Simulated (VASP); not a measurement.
# B2C: results and run times by method

The system is a crystal of composition B2C. A run at the r²SCAN level (3 atoms, 14×14×10 k mesh) finished in 10 min in VASP, with 1 MPI rank on an AMD EPYC (Zen 5).

Cell: 3 atoms, space group Cmmm, edges of 4.117, 4.117 and 3.434 Å, angles of 90°, 90° and 143.6°, 11.51 Å³ per atom. Single points with forces and stress, computed with VASP 6.6.1. Settings: a 14×14×10 k mesh; no spin polarisation.
- PBE (plane waves to 520 eV with PAW (B, C)): 56 s with 1 MPI rank on an Intel Xeon 6975P-C (Granite Rapids); no gap, pressure 0.1 GPa, largest force 0.023 eV/Å
- r²SCAN (plane waves to 660 eV with PAW (B, C); also fields on a grid): 10 min with 1 MPI rank on an AMD EPYC (Zen 5); no gap, pressure −1.8 GPa, largest force 0.038 eV/Å

No ratio is drawn from the two times, since the runs differ in hardware and settings. The time of r²SCAN includes a first step with PBE, which took 2.3 min.

Each step of the r²SCAN run was launched with `mpirun -np 1 vasp_std > vasp.out`.

Times are wall-clock times, each measured once on a shared host, where other jobs can slow it. The results hold for the settings shown, and need not be converged.
